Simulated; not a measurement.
# C63Se at 2 levels of theory: results, times and hardware

The system is a supercell of composition C63Se. A run at the HSE06 level (64 atoms, 1×1×1 shifted k mesh) finished in 50 s, on 7 threads of an Arm Neoverse V2.

Starting cell: 64 atoms, edges of 7.108 Å, angles of 90°, 5.61 Å³ per atom. Relaxation of the atoms, computed with an electronic-structure code. Further output: populations. Settings: plane waves to 420 eV with PAW; a 1×1×1 shifted k mesh; no spin polarisation; symmetry off. PBEsol took 44 s on 7 threads of an Arm Neoverse V2. Result: gap 1.29 eV.

Cell: 64 atoms, edges of 7.108 Å, angles of 90°, 5.61 Å³ per atom. Its atoms' positions may differ from those above. Single point with forces, populations and analysis of states, run with an electronic-structure code. Settings: plane waves to 420 eV with PAW; a 1×1×1 shifted k mesh; no spin polarisation; symmetry off. HSE06 took 50 s on 7 threads of an Arm Neoverse V2. Result: largest force 0.430 eV/Å.

At one k point in this cell, the results of HSE06 may be off.

The HSE06 run was launched with `dft run in.yaml --threads 7 --pin off --max-ram 13300MiB --runs-dir r --events-out ev --progress --plain`.

Times are wall-clock times, each measured once on a shared host, where other jobs can slow it. The program was a development build of December 2026, and later builds may differ in speed. Gaps lie between the cell's highest filled and lowest empty level on the k mesh. The 1×1×1 mesh is coarse, and a denser one would cost more. The results hold for the settings shown, and need not be converged.
